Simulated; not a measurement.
# GeSi2NH8F at 3 levels of theory: results, times and hardware

GeSi2NH8F (SMILES F[SiH2][N]([SiH3])[GeH3]) has 13 atoms, and is taken here as neutral and with spin multiplicity 1. A run at the CCSD(T)/def2-SVP level (136 basis functions) finished in 13 s, on 2 threads of an Intel Xeon 6975P-C (Granite Rapids). Every run below took under a minute.

Neighbour distances include: Ge–N 1.87 Å, Si–F 1.63 Å, Si–N 1.73 to 1.76 Å, Ge–H 1.54 Å. Single points, run with an electronic-structure code. Each one ran with 2 threads of an Intel Xeon 6975P-C (Granite Rapids).

| Method | Basis | Energy (hartree) | Correlation energy (hartree) | Wall time | Notes |
| --- | --- | --- | --- | --- | --- |
| MP2 | def2-TZVPP (306 functions) | −2812.97203 | −0.97433 | 9.6 s | 21 frozen orbitals |
| CCSD(T) | def2-SVP (136 functions) | −2812.18289 | −0.86058 | 13 s | 21 frozen orbitals |

No ratio is drawn from the two times, since the runs differ in settings.

Another geometry was used too. Neighbour distances include: Ge–N 1.84 Å, Si–F 1.61 Å, Si–N 1.73 to 1.74 Å, Ge–H 1.50 Å. Single point, run with an electronic-structure code. Settings: def2-SVP (136 functions); no search from other starts. r²SCAN-D4 took 1.5 s on 2 threads of an Intel Xeon 6975P-C (Granite Rapids). Result: energy −2814.79082 hartree, HOMO–LUMO gap 6.35 eV.

The CCSD(T)/def2-SVP run was launched with `dft run input.yaml --threads 2 --pin off --max-ram 5220MiB --events-out events.jsonl --progress --plain --runs-dir runs`.

Times are wall-clock times, each measured once on a shared host, where other jobs can slow it. The times of the program are those of a development build of December 2026. Unless noted, its times include a search for a lower state from other starts. The results hold for the settings shown, and need not be converged.
